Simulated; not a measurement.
CH5AlOS at 11 levels of theory: results, times and hardware

CH5AlOS has 9 atoms, and is taken here as neutral and with spin multiplicity 1. A run at the CCSD(T)/def2-TZVPP level (216 basis functions) took 91 s, on 2 threads of an AMD EPYC 7R43 (Zen 3). Every run below took under five minutes.

Neighbour distances include: Al–S 2.54 Å, C–S 1.89 Å, Al–O 1.77 Å, C–O 1.36 Å. Single points, run with an electronic-structure code. Hardware for each run: 2 threads of an AMD EPYC 7R43 (Zen 3).

Method      Basis                       Energy (hartree)  Correlation energy (hartree)  HOMO–LUMO gap (eV)  Dipole (D)  Wall time  Notes
BLYP-D4     def2-TZVPP (216 functions)  −757.03707        –                             4.63                –           3.0 s
revPBE-D4   def2-TZVPP (216 functions)  −756.91562        –                             4.67                –           3.0 s
B97M-V      def2-TZVPP (216 functions)  −756.88156        –                             5.26                –           14 s
r²SCAN-D4   def2-TZVPP (216 functions)  −756.94474        –                             5.24                2.70        7.5 s      also forces
HSE06-D4    def2-TZVPP (216 functions)  −756.65958        –                             6.18                –           4.9 s
PBE0-D4     def2-TZVPP (216 functions)  −756.67940        –                             6.96                –           4.5 s
r²SCAN0-D4  def2-TZVPP (216 functions)  −756.91990        –                             7.38                –           8.0 s
B2PLYP      def2-TZVPP (216 functions)  −756.72641        –                             –                   –           8.0 s      12 frozen orbitals
MP2         def2-QZVPP (404 functions)  −755.93930        −0.72575                      –                   –           33 s       12 frozen orbitals
RPA@PBE     def2-TZVPP (216 functions)  −756.26783        −1.13354                      –                   –           8.5 s      12 frozen orbitals
CCSD(T)     def2-TZVPP (216 functions)  −755.93277        −0.74345                      –                   –           91 s       12 frozen orbitals

At the same numerical settings on the same kind of machine, B2PLYP/def2-TZVPP took about 2.7 times as long as BLYP-D4/def2-TZVPP, RPA@PBE/def2-TZVPP about 2.9 times and CCSD(T)/def2-TZVPP about 31 times. No ratio to BLYP-D4/def2-TZVPP is drawn for r²SCAN-D4/def2-TZVPP or MP2/def2-QZVPP, since the runs differ in settings.

The CCSD(T)/def2-TZVPP run was launched with:
    dft run in.yaml --threads 2 --pin off --events-out ev --progress --plain --max-ram 4352MiB

Each time is the wall time of a single run on a host shared with other jobs, which makes it rough. The program was a development build of December 2026, and later builds may differ in speed. Unless noted, its times include a search for a lower state from other starts. The results hold for the settings shown, and need not be converged.
